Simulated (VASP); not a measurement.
# How long does HSE06 take for Si15C?

The system is a periodic cell of composition Si15C. A run at the HSE06 level (64 atoms, 1×1×1 k mesh) finished in 7.3 min in VASP, on one NVIDIA H100 GPU and 4 MPI ranks on an AMD EPYC 7R13 (Zen 3). Every run below took under ten minutes.

Cell: 64 atoms, space group P1, edges of 10.604 Å, angles of 90°, 18.63 Å³ per atom. Single points with forces and stress, computed with VASP 6.6.1. Settings: plane waves to 520 eV with PAW (C, Si); no spin polarisation.

| Method | k mesh | Gap (eV) | Pressure (GPa) | Largest force (eV/Å) | Wall time | Hardware | Notes |
| --- | --- | --- | --- | --- | --- | --- | --- |
| PBEsol | 1×1×1 shifted | 1.03 | 0.1 | 0.019 | 5.3 min | 1 MPI rank, Intel Xeon Platinum 8259CL (Cascade Lake) |  |
| HSE06 | 1×1×1 | 0.95 | 0.2 | 0.107 | 7.3 min | 1 × NVIDIA H100 + 4 MPI ranks, AMD EPYC 7R13 (Zen 3) | PRECFOCK = Fast |

No ratio is drawn from the two times, since the runs differ in hardware and settings. The time of HSE06 includes a first step with PBE, which took 99 s. A busy host probably lengthened the run of HSE06.

Each step of the HSE06 run was launched with `mpirun -np 4 vasp_gam > vasp.out`.

Times are wall-clock times, each measured once on a shared host, where other jobs can slow it. Other jobs may have used the GPU too. Gaps are read on the k mesh, which can miss the band edges. Results belong to these settings; their convergence is not shown here.
